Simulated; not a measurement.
How long does PBE0 take for K6S3?

K6S3 has 9 atoms, and is taken here with a charge of −1 and with spin multiplicity 2. A run at the PBE0-D4/def2-TZVPD level (354 basis functions) took 1.9 min, on 4 threads of an Arm Neoverse N1, building on an earlier run. Every run below took under five minutes.

Neighbour distances: K–K 3.79 to 4.61 Å, K–S 2.98 to 3.24 Å, S–S 2.19 Å. Single points, run with an electronic-structure code. Settings: def2-TZVPD (354 functions); unrestricted; no search from other starts; started from an earlier run. Hardware for each run: 4 threads of an Arm Neoverse N1.

Method   Energy (hartree)  Wall time
PBE-D4   −4792.66107       71 s
PBE0-D4  −4793.03681       1.9 min

No cost ratio is given, because of a start from an earlier run. The highest filled level lies above zero in at least one run, where the extra charge is then held only by the finite basis. ⟨S²⟩ of the unrestricted determinant reaches 1.28, against 0.75 for a pure spin state.

The PBE0-D4 run was launched with:
    dft run in.yaml --threads 4 --pin off --events-out ev --progress --plain --max-ram 8704MiB

Each time is the wall time of a single run on a shared host, where other jobs can slow it. The times of the program are those of a development build of December 2026. Results belong to these settings; their convergence is not shown here.
